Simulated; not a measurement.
# The cost of calculations on Si2H3SO

Si2H3SO (SMILES O=[Si]([SiH3])[S]) has 7 atoms, and is taken here as neutral and with spin multiplicity 2. A run at the r²SCAN-D4/def2-SVP level (83 basis functions) finished in 2.5 s, on 2 threads of an Arm Neoverse V1. Every run below took under ten seconds.

Neighbour distances: Si–S 2.02 Å, Si–Si 2.38 Å, Si–O 1.51 Å, Si–H 1.46 Å. Single points, run with an electronic-structure code. Settings: unrestricted. Hardware for each run: 2 threads of an Arm Neoverse V1.
- r²SCAN-D4 (def2-SVP, 83 functions; no search from other starts): 2.5 s; energy −1053.70897 hartree
- HF (STO-3G, 35 functions): 1.2 s; energy −1039.91174 hartree

No ratio is drawn from the two times, since the runs differ in settings. ⟨S²⟩ of the unrestricted determinant reaches 1.23, against 0.75 for a pure spin state.

The r²SCAN-D4/def2-SVP run was launched with `dft run input.yaml --threads 2 --pin off --max-ram 4350MiB --events-out events.jsonl --progress --plain --runs-dir runs`.

Each time is the wall time of a single run on a shared host, where other jobs can slow it. The program was a development build of December 2026, and later builds may differ in speed. Unless noted, its times include a search for a lower state from other starts. The results hold for the settings shown, and need not be converged.
